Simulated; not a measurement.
# The cost of calculations on C2H10GaNOSi

C2H10GaNOSi has 16 atoms, and is taken here as neutral and with spin multiplicity 1. A run at the CCSD(T)/def2-TZVPP level (354 basis functions) finished in 10 s, on one NVIDIA H100 GPU and 2 threads of an AMD EPYC 7R13 (Zen 3). Every run below took under a minute.

Neighbour distances include: Ga–O 2.17 Å, Ga–C 2.02 Å, Si–C 1.90 Å, C–O 1.50 Å. Single points, computed with an electronic-structure code. Hardware for each run: one NVIDIA H100 GPU and 2 threads of an AMD EPYC 7R13 (Zen 3).

| Method | Basis | Energy (hartree) | Correlation energy (hartree) | HOMO–LUMO gap (eV) | Dipole (D) | Wall time | Notes |
| --- | --- | --- | --- | --- | --- | --- | --- |
| BLYP-D4 | def2-TZVPP (354 functions) | −2426.63337 | – | 4.82 | – | 3.5 s |  |
| revPBE-D4 | def2-TZVPP (354 functions) | −2426.39473 | – | 4.92 | – | 3.6 s |  |
| B97M-V | def2-TZVPP (354 functions) | −2426.15415 | – | 5.28 | – | 7.0 s |  |
| r²SCAN-D4 | def2-TZVPP (354 functions) | −2426.47438 | – | 5.44 | 3.07 | 4.7 s | also forces |
| HSE06-D4 | def2-TZVPP (354 functions) | −2425.99744 | – | 6.06 | – | 4.8 s |  |
| LC-ωPBE | def2-TZVPP (354 functions) | −2426.16370 | – | 11.53 | – | 6.0 s |  |
| PBE0-D4 | def2-TZVPP (354 functions) | −2426.01721 | – | 6.83 | – | 3.8 s |  |
| PBE-QIDH | def2-TZVPP (354 functions) | −2425.55745 | – | – | – | 7.0 s | 18 frozen orbitals |
| MP2 | def2-QZVPP (687 functions) | −2424.66032 | −1.48533 | – | – | 8.5 s | 18 frozen orbitals |
| RPA@PBE | def2-TZVPP (354 functions) | −2424.94356 | −1.92168 | – | – | 6.5 s | 18 frozen orbitals |
| CCSD(T) | def2-TZVPP (354 functions) | −2424.38449 | −1.26833 | – | – | 10 s | 18 frozen orbitals |

No ratio to BLYP-D4/def2-TZVPP is drawn for the higher levels, because of different settings or a GPU on a shared host.

The CCSD(T)/def2-TZVPP run was launched with `dft run in.yaml --threads 2 --pin off --events-out ev --progress --plain --max-ram 32768MiB --backend cuda --devices 0, --max-vram 18GiB`.

Each time is the wall time of a single run on a shared host, where other jobs can slow it. Other jobs may have used the GPU too. The times of the program are those of a development build of December 2026. Unless noted, its times include a search for a lower state from other starts. Results belong to these settings; their convergence is not shown here.
